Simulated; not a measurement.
Timings for C2H6OSeSi: PBE, CCSD(T) and more

C2H6OSeSi (SMILES CC1(O)[SiH2][Se]1) has 11 atoms, and is taken here as neutral and with spin multiplicity 1. A run at the CCSD(T)/def2-TZVPP level (267 basis functions) needed 5.8 min, on 4 threads of an Arm Neoverse V1. Every run below took under ten minutes.

Neighbour distances include: Si–Se 2.22 Å, C–Se 2.12 Å, Si–C 1.85 Å, C–O 1.37 Å. Single points, computed with an electronic-structure code. Hardware for each run: 4 threads of an Arm Neoverse V1.

Method     Basis                       Energy (hartree)  Correlation energy (hartree)  HOMO–LUMO gap (eV)  Dipole (D)  Wall time  Notes
PBE-D4     def2-TZVPP (267 functions)  −2845.47605       –                             4.05                2.02        3.5 s      also forces
r²SCAN-D4  def2-TZVPP (267 functions)  −2846.04295       –                             4.52                2.14        7.5 s      also forces
PBE0-D4    def2-TZVPP (267 functions)  −2845.58838       –                             6.01                –           4.7 s
ωB97M-V    def2-TZVPP (267 functions)  −2845.93831       –                             9.90                2.00        17 s       also forces
ωB97X-V    def2-TZVPP (267 functions)  −2845.84364       –                             10.27               –           11 s
B2PLYP     def2-TZVPP (267 functions)  −2845.53627       –                             –                   –           9.0 s      17 frozen orbitals
MP2        def2-QZVPP (510 functions)  −2844.31858       −1.32998                      –                   –           37 s       17 frozen orbitals
CCSD(T)    def2-TZVPP (267 functions)  −2843.97631       −1.05082                      –                   –           5.8 min    17 frozen orbitals

With matching settings and hardware, r²SCAN-D4/def2-TZVPP took about 2.1 times as long as PBE-D4/def2-TZVPP, and ωB97M-V/def2-TZVPP about 4.7 times. No ratio to PBE-D4/def2-TZVPP is drawn for the other higher levels, since the runs differ in settings.

The CCSD(T)/def2-TZVPP run was launched with:
    dft run in.yaml --threads 4 --pin off --events-out ev --progress --plain --max-ram 10444MiB

Times are wall-clock times, each measured once on a host shared with other jobs, which makes it rough. The times of the program are those of a development build of December 2026. Unless noted, its times include a search for a lower state from other starts. Results belong to these settings; their convergence is not shown here.
